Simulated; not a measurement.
# NaHf32O64 at 2 levels of theory: results, times and hardware

The system is a supercell of composition NaHf32O64. A run at the HSE06 level (97 atoms, 1×1×1 shifted k mesh) took 1.8 min, on one NVIDIA GB200 GPU and 8 threads of an Arm Neoverse V2.

Cell: 97 atoms, edges of 10.457, 10.035 and 10.083 Å, angles of 90°, 10.91 Å³ per atom. Single point with forces, populations and analysis of states, run with an electronic-structure code. Settings: plane waves to 420 eV with PAW; a 1×1×1 shifted k mesh; spin-polarised; symmetry off. HSE06 took 1.8 min on one NVIDIA GB200 GPU and 8 threads of an Arm Neoverse V2. Result: gap 0.32 eV, largest force 0.164 eV/Å, net moment 1.00 μB.

At one k point in this cell, the results of HSE06 may be off.

Starting cell: 97 atoms, edges of 10.457, 10.035 and 10.083 Å, angles of 90°, 10.91 Å³ per atom. Its atoms' positions may differ from those above. Relaxation of the atoms, computed with an electronic-structure code. Further output: populations. Settings: plane waves to 420 eV with PAW; a 1×1×1 shifted k mesh; spin-polarised; symmetry off. PBEsol took 11 s on one NVIDIA GB200 GPU and 8 threads of an Arm Neoverse V2. Result: gap 0.06 eV, net moment 0.91 μB.

The HSE06 run was launched with `dft run in.yaml --threads 8 --pin off --max-ram 118750MiB --runs-dir r --events-out ev --progress --plain --backend cuda --devices 0, --max-vram 170GiB`.

Times are wall-clock times, each measured once on a host shared with other jobs, which makes it rough. Other jobs may have used the GPU too. The times of the program are those of a development build of December 2026. With spin, its times can include a search for a lower state. Gaps lie between the cell's highest filled and lowest empty level on the k mesh. Results belong to these settings; their convergence is not shown here.
